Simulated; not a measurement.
# How long does CCSD(T) take for CH6FGeIn?

CH6FGeIn has 10 atoms, and is taken here as neutral and with spin multiplicity 1. A run at the CCSD(T)/def2-SVP level (116 basis functions) needed 30 s, on 2 threads of an Arm Neoverse V1. Every run below took under a minute.

Neighbour distances include: Ge–F 1.79 Å, Ge–C 1.96 Å, In–H 1.95 Å, Ge–H 1.55 to 1.61 Å. No bond of normal length joins CH5FGe and InH, which come within 2.19 Å. Single points, computed with an electronic-structure code. Settings: core potential. Each one ran with 2 threads of an Arm Neoverse V1.

| Method | Basis | Energy (hartree) | Correlation energy (hartree) | HOMO–LUMO gap (eV) | Dipole (D) | Wall time | Notes |
| --- | --- | --- | --- | --- | --- | --- | --- |
| PBE0 | def2-TZVPD (241 functions) | −2408.36920 | – | 4.32 | 4.00 | 15 s | also forces |
| MP2 | def2-TZVPP (244 functions) | −2406.44091 | −0.98646 | – | – | 11 s | 15 frozen orbitals |
| CCSD(T) | def2-SVP (116 functions) | −2405.72029 | −0.71167 | – | – | 30 s | 15 frozen orbitals |

No ratio to PBE0/def2-TZVPD is drawn for MP2/def2-TZVPP or CCSD(T)/def2-SVP, since the runs differ in settings.

The CCSD(T)/def2-SVP run was launched with `dft run input.yaml --threads 2 --pin off --max-ram 4350MiB --events-out events.jsonl --progress --plain --runs-dir runs`.

Each time is the wall time of a single run on a shared host, where other jobs can slow it. The times of the program are those of a development build of December 2026. Unless noted, its times include a search for a lower state from other starts. Results belong to these settings; their convergence is not shown here.
